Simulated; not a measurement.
# C18H8F6O4 at 2 levels of theory: results, times and hardware

C18H8F6O4 has 36 atoms, and is taken here with a charge of +1 and with spin multiplicity 2. A run at the PBE0-D4/def2-TZVP level (916 basis functions) finished in 15 s, on one NVIDIA H100 GPU and 2 threads of an AMD EPYC 7R13 (Zen 3). Every run below took under a minute.

Neighbour distances: C–F 1.34 Å, C–O 1.36 Å, C–C 1.37 to 1.49 Å, C–H 1.09 Å. Single points, computed with an electronic-structure code. Settings: def2-TZVP (916 functions); unrestricted; no search from other starts; density fitting. Each run used one NVIDIA H100 GPU and 2 threads of an AMD EPYC 7R13 (Zen 3).

| Method | Energy (hartree) | Wall time | Notes |
| --- | --- | --- | --- |
| PBE-D4 | −1589.38879 | 13 s | started from an earlier run |
| PBE0-D4 | −1589.39160 | 15 s |  |

No cost ratio is given, since the runs differ in settings.

The PBE0-D4 run was launched with `dft run in.yaml --threads 2 --pin off --events-out ev --progress --plain --max-ram 32768MiB --backend cuda --devices 0, --max-vram 18GiB`.

Times are wall-clock times, each measured once on a shared host, where other jobs can slow it. Other jobs may have used the GPU too. The times of the program are those of a development build of December 2026. The results hold for the settings shown, and need not be converged.
